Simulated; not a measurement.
# Timings for GaHSeO: PBE, CCSD(T) and more

GaHSeO has 4 atoms, and is taken here as neutral and with spin multiplicity 1. A run at the CCSD(T)/def2-TZVPP level (141 basis functions) finished in 19 s, on 2 threads of an Arm Neoverse V1. Every run below took under a minute.

Neighbour distances: Ga–Se 2.25 Å, Se–O 1.95 Å, Ga–O 1.80 Å, Ga–H 1.53 Å. Single points, computed with an electronic-structure code. Settings: def2-TZVPP (141 functions). Each run used 2 threads of an Arm Neoverse V1.
- PBE-D4: 1.8 s; energy −4401.52882 hartree
- r²SCAN-D4: 4.5 s; energy −4402.19155 hartree
- B3LYP-D4: 3.2 s; energy −4402.33575 hartree
- PBE0-D4: 3.0 s; energy −4401.63083 hartree, HOMO–LUMO gap 4.15 eV
- ωB97M-V: 9.5 s; energy −4401.98677 hartree
- CCSD(T) (19 frozen orbitals): 19 s; energy −4399.29800 hartree, correlation energy −0.76161 hartree

With matching settings and hardware, r²SCAN-D4 took about 2.5 times as long as PBE-D4, ωB97M-V about 5.3 times and CCSD(T) about 11 times.

The CCSD(T) run was launched with `dft run in.yaml --threads 2 --pin off --events-out ev --progress --plain --max-ram 4352MiB`.

Each time is the wall time of a single run on a shared host, where other jobs can slow it. The times of the program are those of a development build of December 2026. Unless noted, its times include a search for a lower state from other starts. Results belong to these settings; their convergence is not shown here.
